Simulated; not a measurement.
# C6H4FN at 2 levels of theory: results, times and hardware

C6H4FN (SMILES C#Cn1ccc(F)c1) has 12 atoms, and is taken here as neutral and with spin multiplicity 1. A run at the r²SCAN-D4/def2-SVP level (132 basis functions) finished in 2.7 s, on 2 threads of an Intel Xeon Platinum 8488C (Sapphire Rapids). Every run below took under ten seconds.

Neighbour distances: C–F 1.34 Å, C–N 1.34 to 1.37 Å, C–C 1.20 to 1.41 Å, C–H 1.05 to 1.07 Å. Single points, computed with an electronic-structure code. Each run used 2 threads of an Intel Xeon Platinum 8488C (Sapphire Rapids).
- r²SCAN-D4 (def2-SVP, 132 functions; no search from other starts): 2.7 s; energy −385.03356 hartree, HOMO–LUMO gap 4.77 eV
- HF (STO-3G, 44 functions): 0.41 s; energy −378.39486 hartree

No cost ratio is given, since the runs differ in settings.

The r²SCAN-D4/def2-SVP run was launched with `dft run input.yaml --threads 2 --pin off --max-ram 5220MiB --events-out events.jsonl --progress --plain --runs-dir runs`.

Times are wall-clock times, each measured once on a shared host, where other jobs can slow it. The program was a development build of December 2026, and later builds may differ in speed. Unless noted, its times include a search for a lower state from other starts. The results hold for the settings shown, and need not be converged.
